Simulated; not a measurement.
# C10HCo3O9: results and run times by method

C10HCo3O9 has 23 atoms, and is taken here with a charge of +1 and with spin multiplicity 2. A run at the PBE0-D4/def2-TZVP level (730 basis functions) finished in 26 s, on one NVIDIA H100 GPU and 2 threads of an AMD EPYC 7R13 (Zen 3).

Neighbour distances: Co–Co 2.47 Å, Co–C 1.76 to 1.95 Å, C–O 1.15 to 1.17 Å, C–H 1.10 Å. Single points, computed with an electronic-structure code. Settings: def2-TZVP (730 functions); unrestricted; no search from other starts; density fitting. Hardware for each run: one NVIDIA H100 GPU and 2 threads of an AMD EPYC 7R13 (Zen 3).

| Method | Energy (hartree) | Wall time | Notes |
| --- | --- | --- | --- |
| PBE-D4 | −5205.76690 | 12 s | started from an earlier run |
| PBE0-D4 | −5205.48056 | 26 s |  |
| ωB97X-V | −5206.52051 | 22 s | started from an earlier run |

No ratio to PBE-D4 is drawn for PBE0-D4 or ωB97X-V, because of different settings or a start from an earlier run.

Another geometry was used too. Neighbour distances: Co–Co 2.30 to 2.62 Å, Co–C 1.56 to 2.26 Å, C–O 0.73 to 1.58 Å, C–H 0.76 Å. The geometry need not be a minimum. Single point with forces, computed with an electronic-structure code. Settings: 6-31G (254 functions); unrestricted; no search from other starts; density fitting. B2PLYP (34 frozen orbitals) took 27 s on one NVIDIA H100 GPU and 2 threads of an AMD EPYC 7R13 (Zen 3). Result: energy −5201.73190 hartree.

⟨S²⟩ of the unrestricted determinant reaches 2.78, against 0.75 for a pure spin state.

The PBE0-D4/def2-TZVP run was launched with `dft run in.yaml --threads 2 --pin off --events-out ev --progress --plain --max-ram 32768MiB --backend cuda --devices 0, --max-vram 18GiB`.

Each time is the wall time of a single run on a host shared with other jobs, which makes it rough. Other jobs may have used the GPU too. The program was a development build of December 2026, and later builds may differ in speed. The results hold for the settings shown, and need not be converged.
